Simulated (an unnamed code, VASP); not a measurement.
# In4Al8As8P4: PBEsol and HSE06

The system is an interface cell of composition In4Al8As8P4. A run at the HSE06+SOC level (24 atoms, 4×4×1 k mesh) finished in 61 s in the unnamed code, on one NVIDIA GB200 GPU and 8 threads of an Arm Neoverse V2.

Cell: 24 atoms, edges of 4.156, 4.156 and 39.299 Å, angles of 90°, 90° and 120°. Single point with forces, populations and analysis of states, run with the unnamed code. Settings: plane waves to 420 eV with PAW; a 4×4×1 k mesh; noncollinear spin. HSE06+SOC took 61 s on one NVIDIA GB200 GPU and 8 threads of an Arm Neoverse V2. Result: gap 1.53 eV, largest force 0.053 eV/Å.

The cell is the same as above. Single point with forces, stress and fields on a grid, computed with VASP 6.6.1. Settings: plane waves to 400 eV with PAW (Al, As, In_d, P); a 6×6×1 k mesh; no spin polarisation. PBEsol result: gap 0.80 eV, largest force 0.027 eV/Å.

The HSE06+SOC run was launched with `dft run in.yaml --threads 8 --pin off --max-ram 118750MiB --runs-dir r --events-out ev --progress --plain --backend cuda --devices 0, --max-vram 170GiB`.

Times are wall-clock times, each measured once on a host shared with other jobs, which makes it rough. Other jobs may have used the GPU too. The unnamed code was a development build of December 2026, and later builds may differ in speed. With spin, its times can include a search for a lower state. Gaps lie between the cell's highest filled and lowest empty level on the k mesh. The results hold for the settings shown, and need not be converged.
